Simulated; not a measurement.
# VN at 9 levels of theory: results, times and hardware

VN has 2 atoms, and is taken here as neutral and with spin multiplicity 1. A run at the CCSDT(Q)/def2-TZVPP level (95 basis functions) finished in 38 s, on one NVIDIA H100 GPU and 2 threads of an AMD EPYC 7R13 (Zen 3). Every run below took under a minute.

Neighbour distances: V–N 1.51 Å. Single points, computed with an electronic-structure code. Settings: def2-TZVPP (95 functions).

| Method | Energy (hartree) | Correlation energy (hartree) | Dipole (D) | Wall time | Hardware | Notes |
| --- | --- | --- | --- | --- | --- | --- |
| PBE | −998.40301 | – | – | 19 s | 1 thread, AMD EPYC 7R13 (Zen 3) | unrestricted |
| r²SCAN | −998.61611 | – | 3.36 | 43 s | 1 thread, AMD EPYC 7R13 (Zen 3) | unrestricted; also forces |
| HF | −997.22209 | – | – | 31 s | 1 thread, AMD EPYC 7R13 (Zen 3) | unrestricted |
| B3LYP | −998.68896 | – | – | 8.5 s | 1 thread, AMD EPYC 7R13 (Zen 3) | unrestricted |
| r²SCANh | −998.59090 | – | – | 39 s | 1 thread, AMD EPYC 7R13 (Zen 3) | unrestricted |
| ωB97M-V | −998.58010 | – | 2.81 | 33 s | 1 thread, AMD EPYC 7R13 (Zen 3) | unrestricted; also forces |
| B2PLYP | −998.38930 | – | – | 16 s | 1 thread, AMD EPYC 7R13 (Zen 3) | 10 frozen orbitals; unrestricted |
| RPA@PBE | −997.75792 | −0.62430 | – | 25 s | 1 thread, AMD EPYC 7R13 (Zen 3) | 10 frozen orbitals; unrestricted |
| CCSDT(Q) | −997.56695 | −0.42883 | – | 38 s | 1 × NVIDIA H100 + 2 threads, AMD EPYC 7R13 (Zen 3) | 10 frozen orbitals |

No ratio to PBE is drawn for the higher levels, because of different hardware or settings or searches for a lower state. ⟨S²⟩ of the unrestricted determinant reaches 1.99, against 0.00 for a pure spin state. The T1 diagnostic reaches 0.066, so coupled cluster is less dependable here than usual.

The CCSDT(Q) run was launched with `dft run in.yaml --threads 2 --pin off --events-out ev --progress --plain --max-ram 24576MiB --backend cuda --devices 0, --max-vram 18GiB`.

Times are wall-clock times, each measured once on a host shared with other jobs, which makes it rough. Other jobs may have used the GPU too. The program was a development build of December 2026, and later builds may differ in speed. Unless noted, its times include a search for a lower state from other starts. Results belong to these settings; their convergence is not shown here.
